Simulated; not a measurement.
# What HF and r²SCAN cost for C2NaS2

C2NaS2 has 5 atoms, and is taken here as neutral and with spin multiplicity 2. A run at the r²SCAN-D4/def2-SVP level (79 basis functions) finished in 13 s, on 1 thread of an Intel Xeon at 2.5 GHz (Skylake/Cascade Lake). Every run below took under a minute.

Neighbour distances include: S–S 1.98 Å, Na–S 3.19 Å, C–S 1.70 Å, Na–C 2.18 to 2.48 Å. Single points, computed with an electronic-structure code. Settings: unrestricted. Each run used 1 thread of an Intel Xeon at 2.5 GHz (Skylake/Cascade Lake).
- r²SCAN-D4 (def2-SVP, 79 functions; no search from other starts): 13 s; energy −1034.31411 hartree
- HF (STO-3G, 37 functions): 8.8 s; energy −1020.90150 hartree

No ratio is drawn from the two times, since the runs differ in settings. A busy host probably lengthened the runs of r²SCAN-D4/def2-SVP and HF/STO-3G.

The r²SCAN-D4/def2-SVP run was launched with `dft run input.yaml --threads 1 --pin off --max-ram 2610MiB --events-out events.jsonl --progress --plain --runs-dir runs`.

Each time is the wall time of a single run on a host shared with other jobs, which makes it rough. The program was a development build of December 2026, and later builds may differ in speed. Unless noted, its times include a search for a lower state from other starts. The results hold for the settings shown, and need not be converged.
